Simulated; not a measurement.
# What r²SCAN and CCSD(T) cost for C5H3Cl2F

C5H3Cl2F (SMILES C=CC#CC(F)(Cl)Cl) has 11 atoms, and is taken here as neutral and with spin multiplicity 1. A run at the CCSD(T)/def2-SVP level (135 basis functions) took 27 s, on 4 threads of an Arm Neoverse V1. Every run below took under a minute.

Neighbour distances: C–Cl 1.81 Å, C–F 1.35 Å, C–C 1.22 to 1.45 Å, C–H 1.09 to 1.10 Å. Single points, computed with an electronic-structure code. Each run used 4 threads of an Arm Neoverse V1.

| Method | Basis | Energy (hartree) | Correlation energy (hartree) | Wall time | Notes |
| --- | --- | --- | --- | --- | --- |
| MP2 | def2-TZVPP (312 functions) | −1210.95525 | −1.40385 | 9.9 s | 16 frozen orbitals |
| CCSD(T) | def2-SVP (135 functions) | −1210.08344 | −1.18969 | 27 s | 16 frozen orbitals |

No cost ratio is given, since the runs differ in settings.

Another geometry was used too. Neighbour distances: C–Cl 1.79 to 1.80 Å, C–F 1.35 Å, C–C 1.21 to 1.43 Å, C–H 1.08 Å. Single point, computed with an electronic-structure code. Settings: def2-SVP (135 functions); no search from other starts. r²SCAN-D4 took 2.0 s on 4 threads of an Arm Neoverse V1. Result: energy −1211.75204 hartree.

The CCSD(T)/def2-SVP run was launched with `dft run input.yaml --threads 4 --pin off --max-ram 7830MiB --events-out events.jsonl --progress --plain --runs-dir runs`.

Times are wall-clock times, each measured once on a shared host, where other jobs can slow it. The times of the program are those of a development build of December 2026. Unless noted, its times include a search for a lower state from other starts. The results hold for the settings shown, and need not be converged.
